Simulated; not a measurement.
# C2H6BFS at 3 levels of theory: results, times and hardware

C2H6BFS (SMILES CCSBF) has 11 atoms, and is taken here as neutral and with spin multiplicity 3, which need not be its ground state. A run at the HSE06/aug-cc-pVDZ level (173 basis functions) took 13 s, on 4 threads of an Arm Neoverse V1. Every run below took under a minute.

Neighbour distances include: C–S 1.82 Å, B–S 1.78 Å, B–F 1.32 Å, C–C 1.51 Å. Single points, computed with an electronic-structure code. Settings: aug-cc-pVDZ (173 functions). Hardware for each run: 4 threads of an Arm Neoverse V1.

| Method | Energy (hartree) | Dipole (D) | Wall time | Notes |
| --- | --- | --- | --- | --- |
| PBE | −602.20323 | 5.16 | 15 s | unrestricted; also forces |
| HSE06 | −602.23775 | – | 13 s | restricted open-shell |
| ωB97 | −602.57547 | – | 7.5 s | unrestricted; no search from other starts |

No ratio to PBE is drawn for HSE06 or ωB97, since the runs differ in settings.

The HSE06 run was launched with `dft run in.yaml --threads 4 --pin off --events-out ev --progress --plain --max-ram 10444MiB`.

Each time is the wall time of a single run on a host shared with other jobs, which makes it rough. The program was a development build of December 2026, and later builds may differ in speed. Unless noted, its times include a search for a lower state from other starts. The results hold for the settings shown, and need not be converged.
